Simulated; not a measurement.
# How long does CCSD(T) take for CH3BF2Si?

CH3BF2Si (SMILES F[Si]1(F)BC1) has 8 atoms, and is taken here as neutral and with spin multiplicity 1. A run at the CCSD(T)/def2-TZVPP level (208 basis functions) took 36 s, on 2 threads of an Intel Xeon 6975P-C (Granite Rapids). Every run below took under a minute.

Neighbour distances include: Si–F 1.58 to 1.59 Å, Si–C 2.01 Å, B–Si 1.87 Å, B–C 1.49 Å. Single points, run with an electronic-structure code. Each run used 2 threads of an Intel Xeon 6975P-C (Granite Rapids).

| Method | Basis | Energy (hartree) | Correlation energy (hartree) | HOMO–LUMO gap (eV) | Dipole (D) | Wall time | Notes |
| --- | --- | --- | --- | --- | --- | --- | --- |
| BLYP-D4 | def2-TZVPP (208 functions) | −554.08904 | – | 3.96 | – | 1.3 s |  |
| revPBE-D4 | def2-TZVPP (208 functions) | −553.99078 | – | 3.96 | – | 1.4 s |  |
| B97M-V | def2-TZVPP (208 functions) | −553.99600 | – | 4.42 | – | 4.7 s |  |
| r²SCAN-D4 | def2-TZVPP (208 functions) | −553.97983 | – | 4.36 | 0.96 | 2.6 s | also forces |
| HSE06-D4 | def2-TZVPP (208 functions) | −553.71312 | – | 5.19 | – | 1.9 s |  |
| PBE0-D4 | def2-TZVPP (208 functions) | −553.73207 | – | 5.98 | – | 1.9 s |  |
| r²SCAN0-D4 | def2-TZVPP (208 functions) | −553.94277 | – | 6.24 | – | 2.6 s |  |
| B2PLYP | def2-TZVPP (208 functions) | −553.83927 | – | – | – | 3.4 s | 9 frozen orbitals |
| MP2 | def2-QZVPP (388 functions) | −553.26418 | −0.95491 | – | – | 12 s | 9 frozen orbitals |
| RPA@PBE | def2-TZVPP (208 functions) | −553.61602 | −1.38903 | – | – | 3.1 s | 9 frozen orbitals |
| CCSD(T) | def2-TZVPP (208 functions) | −553.22415 | −0.93663 | – | – | 36 s | 9 frozen orbitals |

On like hardware and at like settings, B2PLYP/def2-TZVPP took about 2.6 times as long as BLYP-D4/def2-TZVPP, RPA@PBE/def2-TZVPP about 2.4 times and CCSD(T)/def2-TZVPP about 28 times. No ratio to BLYP-D4/def2-TZVPP is drawn for r²SCAN-D4/def2-TZVPP or MP2/def2-QZVPP, since the runs differ in settings.

The CCSD(T)/def2-TZVPP run was launched with `dft run in.yaml --threads 2 --pin off --events-out ev --progress --plain --max-ram 4352MiB`.

Times are wall-clock times, each measured once on a host shared with other jobs, which makes it rough. The times of the program are those of a development build of December 2026. Unless noted, its times include a search for a lower state from other starts. The results hold for the settings shown, and need not be converged.
